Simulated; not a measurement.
# Timings for Co6: LDA, PBE0 and more

Co6 has 6 atoms, and is taken here as neutral and with spin multiplicity 13, which need not be its ground state. A run at the PBE0-D4/def2-SVP level (186 basis functions) finished in 3.2 min, on 4 threads of an Arm Neoverse V2, building on an earlier run.

Neighbour distances: Co–Co 2.13 to 2.53 Å. Single points, run with an electronic-structure code. Settings: def2-SVP (186 functions); unrestricted; no search from other starts; started from an earlier run. Each run used 4 threads of an Arm Neoverse V2.

| Method | Energy (hartree) | Wall time |
| --- | --- | --- |
| LDA | −8280.35028 | 7.5 s |
| revPBE-D4 | −8295.01097 | 21 s |
| r²SCAN-D4 | −8295.44843 | 2.5 min |
| PBE0-D4 | −8294.01750 | 3.2 min |

No ratio to LDA is drawn for r²SCAN-D4 or PBE0-D4, because of a start from an earlier run. ⟨S²⟩ of the unrestricted determinant reaches 42.47, against 42.00 for a pure spin state.

The PBE0-D4 run was launched with `dft run in.yaml --threads 4 --pin off --events-out ev --progress --plain --max-ram 4787MiB`.

Each time is the wall time of a single run on a host shared with other jobs, which makes it rough. The times of the program are those of a development build of December 2026. Results belong to these settings; their convergence is not shown here.
